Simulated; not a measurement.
What PBE and CCSD(T) cost for Ba3O3

Ba3O3 has 6 atoms, and is taken here with a charge of +1 and with spin multiplicity 2. A run at the CCSD(T)/def2-SVP level (132 basis functions) finished in 2.9 min, on 4 threads of an Arm Neoverse V1, building on an earlier run. Every run below took under five minutes.

Neighbour distances: Ba–Ba 4.29 to 4.70 Å, Ba–O 2.15 to 2.49 Å, O–O 1.52 Å. Single points, run with an electronic-structure code. Settings: unrestricted; no search from other starts; core potential; started from an earlier run. Each run used 4 threads of an Arm Neoverse V1.

Method        Basis                      Energy (hartree)  Correlation energy (hartree)  Wall time  Notes
PBE-D4        def2-TZVP (213 functions)  −302.08442        –                             7.0 s      also forces
B97M-V        def2-TZVP (213 functions)  −302.18402        –                             27 s
r²SCAN-D4     def2-TZVP (213 functions)  −302.16891        –                             14 s
CAM-B3LYP-D4  def2-TZVP (213 functions)  −302.06267        –                             11 s
HSE06-D4      def2-TZVP (213 functions)  −301.98128        –                             9.0 s
PBE0-D4       def2-TZVP (213 functions)  −301.99462        –                             9.0 s
MP2           def2-TZVP (213 functions)  −301.24869        −1.23618                      5.5 s      3 frozen orbitals
CCSD(T)       def2-SVP (132 functions)   −300.62820        −0.97384                      2.9 min    3 frozen orbitals

No ratio to PBE-D4/def2-TZVP is drawn for the higher levels, since the runs differ in settings.

The CCSD(T)/def2-SVP run was launched with:
    dft run in.yaml --threads 4 --pin off --events-out ev --progress --plain --max-ram 4787MiB

Each time is the wall time of a single run on a shared host, where other jobs can slow it. The times of the program are those of a development build of December 2026. Results belong to these settings; their convergence is not shown here.
